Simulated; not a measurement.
# How long does r²SCAN take for CH9Ge2OP?

CH9Ge2OP (SMILES [PH2][GeH2][O][CH2][GeH3]) has 14 atoms, and is taken here as neutral and with spin multiplicity 1. A run at the r²SCAN-D4/def2-SVP level (155 basis functions) took 2.6 s, on 4 threads of an Arm Neoverse V1. Every run below took under ten seconds.

Neighbour distances include: Ge–P 2.31 Å, Ge–O 1.77 Å, Ge–C 1.98 Å, C–O 1.40 Å. Single points, run with an electronic-structure code. Each run used 4 threads of an Arm Neoverse V1.
- r²SCAN-D4 (def2-SVP, 155 functions; no search from other starts): 2.6 s; energy −4613.27119 hartree
- HF (STO-3G, 64 functions): 0.36 s; energy −4556.95489 hartree

No ratio is drawn from the two times, since the runs differ in settings.

The r²SCAN-D4/def2-SVP run was launched with `dft run input.yaml --threads 4 --pin off --max-ram 7830MiB --events-out events.jsonl --progress --plain --runs-dir runs`.

Times are wall-clock times, each measured once on a shared host, where other jobs can slow it. The times of the program are those of a development build of December 2026. Unless noted, its times include a search for a lower state from other starts. Results belong to these settings; their convergence is not shown here.
